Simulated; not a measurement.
# C6H18S3Sn3 at 3 levels of theory: results, times and hardware

C6H18S3Sn3 has 30 atoms, and is taken here as neutral and with spin multiplicity 3, which need not be its ground state. A run at the PBE0-D4/def2-TZVP level (555 basis functions) needed 35 s, on one NVIDIA H100 GPU and 2 threads of an AMD EPYC 7R13 (Zen 3). Every run below took under a minute.

Neighbour distances: Sn–S 2.45 to 2.46 Å, Sn–C 2.17 Å, C–H 1.11 Å. Single points, computed with an electronic-structure code. Settings: def2-TZVP (555 functions); unrestricted; no search from other starts; density fitting; core potential. Hardware for each run: one NVIDIA H100 GPU and 2 threads of an AMD EPYC 7R13 (Zen 3).
- PBE-D4 (started from an earlier run): 33 s; energy −2076.32649 hartree
- r²SCAN-D4 (started from an earlier run): 32 s; energy −2077.17118 hartree
- PBE0-D4: 35 s; energy −2076.47648 hartree

No ratio to PBE-D4 is drawn for r²SCAN-D4 or PBE0-D4, because of different settings or a start from an earlier run.

The PBE0-D4 run was launched with `dft run in.yaml --threads 2 --pin off --events-out ev --progress --plain --max-ram 32768MiB --backend cuda --devices 0, --max-vram 18GiB`.

Each time is the wall time of a single run on a shared host, where other jobs can slow it. Other jobs may have used the GPU too. The program was a development build of December 2026, and later builds may differ in speed. The results hold for the settings shown, and need not be converged.
